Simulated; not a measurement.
# Timings for LiRh2Si: PBE and r²SCAN

The system is a crystal of composition LiRh2Si. A relaxation of cell and atoms at the r²SCAN level (4 atoms, 14×14×14 k mesh) needed 66 s, on 1 thread of an Arm Neoverse V1.

Starting cell: 4 atoms, space group Fm-3m, edges of 4.094 Å, angles of 60°, 12.13 Å³ per atom. Relaxations of cell and atoms, computed with an electronic-structure code. Settings: a 14×14×14 k mesh; no spin polarisation. Each one ran with 1 thread of an Arm Neoverse V1.

| Method | Basis | Relaxed volume (Å³/atom) | Gap (eV) | Wall time |
| --- | --- | --- | --- | --- |
| PBE | PAW, 420 eV | 12.12 | none | 21 s |
| r²SCAN | PAW, 500 eV | 11.84 | none | 66 s |

No ratio is drawn from the two times, since the runs differ in settings.

The r²SCAN run was launched with `dft run input.yaml --threads 1 --pin off --max-ram 2560MiB --backend cpu --events-out ev --progress --plain --runs-dir out`.

Times are wall-clock times, each measured once on a host shared with other jobs, which makes it rough. The times of the program are those of a development build of December 2026. The results hold for the settings shown, and need not be converged.
